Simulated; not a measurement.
# Timings for SnBr2: PBE and r²SCAN

The system is a crystal of composition SnBr2. A relaxation of cell and atoms at the r²SCAN level (12 atoms, 4×6×4 k mesh) took 76 s, on 4 threads of an Arm Neoverse V2.

Starting cell: 12 atoms, space group Pnma, edges of 8.765, 4.240 and 10.701 Å, angles of 90°, 33.14 Å³ per atom. Relaxations of cell and atoms, run with an electronic-structure code. Settings: a 4×6×4 k mesh; no spin polarisation.

| Method | Basis | Relaxed volume (Å³/atom) | Gap (eV) | Wall time | Hardware |
| --- | --- | --- | --- | --- | --- |
| PBE | PAW, 420 eV | 37.19 | 2.41 | 19 min | 1 thread, Intel Xeon 6975P-C (Granite Rapids) |
| r²SCAN | PAW, 500 eV | 33.26 | 2.82 | 76 s | 4 threads, Arm Neoverse V2 |

No ratio is drawn from the two times, since the runs differ in hardware and settings.

The r²SCAN run was launched with `dft run input.yaml --threads 4 --pin off --max-ram 8192MiB --backend cpu --events-out ev --progress --plain --runs-dir out`.

Each time is the wall time of a single run on a shared host, where other jobs can slow it. The program was a development build of December 2026, and later builds may differ in speed. Gaps are read on the k mesh, which can miss the band edges. Results belong to these settings; their convergence is not shown here.
